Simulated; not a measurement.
# How long does PBE0 take for CH3NO3Ru?

CH3NO3Ru has 9 atoms, and is taken here with a charge of +1 and with spin multiplicity 2. A run at the PBE0-D4/def2-TZVP level (213 basis functions) took 19 s, on 4 threads of an Arm Neoverse V2. Every run below took under a minute.

Neighbour distances: Ru–O 1.70 Å, Ru–N 1.70 Å, C–N 1.40 Å, C–H 1.11 Å. Single points, run with an electronic-structure code. Settings: def2-TZVP (213 functions); unrestricted; no search from other starts; core potential. Each run used 4 threads of an Arm Neoverse V2.

| Method | Energy (hartree) | Wall time | Notes |
| --- | --- | --- | --- |
| PBE-D4 | −414.70491 | 15 s | started from an earlier run |
| PBE0-D4 | −414.55061 | 19 s |  |
| r²SCAN0-D4 | −414.66545 | 31 s | started from an earlier run |

No ratio to PBE-D4 is drawn for PBE0-D4 or r²SCAN0-D4, because of different settings or a start from an earlier run. ⟨S²⟩ of the unrestricted determinant reaches 1.15, against 0.75 for a pure spin state.

The PBE0-D4 run was launched with `dft run in.yaml --threads 4 --pin off --events-out ev --progress --plain --max-ram 4787MiB`.

Times are wall-clock times, each measured once on a host shared with other jobs, which makes it rough. The program was a development build of December 2026, and later builds may differ in speed. Results belong to these settings; their convergence is not shown here.
